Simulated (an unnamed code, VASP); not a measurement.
# What r²SCAN cost for NaYCl4

The system is a crystal of composition NaYCl4. A relaxation of cell and atoms at the r²SCAN+rVV10 level (6 atoms, 4×4×6 k mesh) finished in 90 min in VASP, with 1 MPI rank on an Intel Xeon.

Starting cell: 6 atoms, space group Cmmm, edges of 6.429, 6.429 and 4.039 Å, angles of 90°, 90° and 93.3°, 27.78 Å³ per atom. Relaxation of cell and atoms, run with VASP 6.6.1. Settings: plane waves to 550 eV with PAW (Cl, Na_pv, Y_sv); a 4×4×6 k mesh; no spin polarisation. r²SCAN+rVV10 took 90 min with 1 MPI rank on an Intel Xeon. Result: relaxed volume 27.11 Å³/atom, gap 4.49 eV.

The time of r²SCAN+rVV10 includes a first relaxation with PBE, which took 17 min.

Starting cell: 6 atoms, space group Cmmm, edges of 6.089, 6.089 and 4.079 Å, angles of 90°, 90° and 91.4°, 25.20 Å³ per atom. Relaxation of cell and atoms, computed with the unnamed code. Settings: plane waves to 420 eV with PAW; a 4×4×6 k mesh; no spin polarisation; PBEsol. Result: relaxed volume 27.78 Å³/atom, gap 3.98 eV.

Each step of the r²SCAN+rVV10 run was launched with `mpirun -np 1 vasp_std > vasp.out`.

Each time is the wall time of a single run on a host shared with other jobs, which makes it rough. The unnamed code was a development build of December 2026. Gaps are read on the k mesh, which can miss the band edges. Results belong to these settings; their convergence is not shown here.
